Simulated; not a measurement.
The cost of calculations on HfZrO4

HfZrO4 has 6 atoms, and is taken here as neutral and with spin multiplicity 5, which need not be its ground state. A run at the PBE0-D4/def2-TZVP level (204 basis functions) finished in 23 s, on 4 threads of an Arm Neoverse V1, building on an earlier run.

Neighbour distances: Hf–Zr 2.95 Å, Hf–O 1.96 to 2.03 Å, Zr–O 1.96 to 2.03 Å. Single points, run with an electronic-structure code. Settings: def2-TZVP (204 functions); unrestricted; no search from other starts; core potential; started from an earlier run. Hardware for each run: 4 threads of an Arm Neoverse V1.

Method     Energy (hartree)  Wall time
PBE-D4     −395.92777        15 s
B97M-V     −396.11509        67 s
r²SCAN-D4  −396.10870        46 s
PBE0-D4    −395.84938        23 s
ωB97M-V    −395.95012        96 s

No ratio to PBE-D4 is drawn for the higher levels, because of a start from an earlier run.

The PBE0-D4 run was launched with:
    dft run in.yaml --threads 4 --pin off --events-out ev --progress --plain --max-ram 8704MiB

Times are wall-clock times, each measured once on a shared host, where other jobs can slow it. The times of the program are those of a development build of December 2026. Results belong to these settings; their convergence is not shown here.
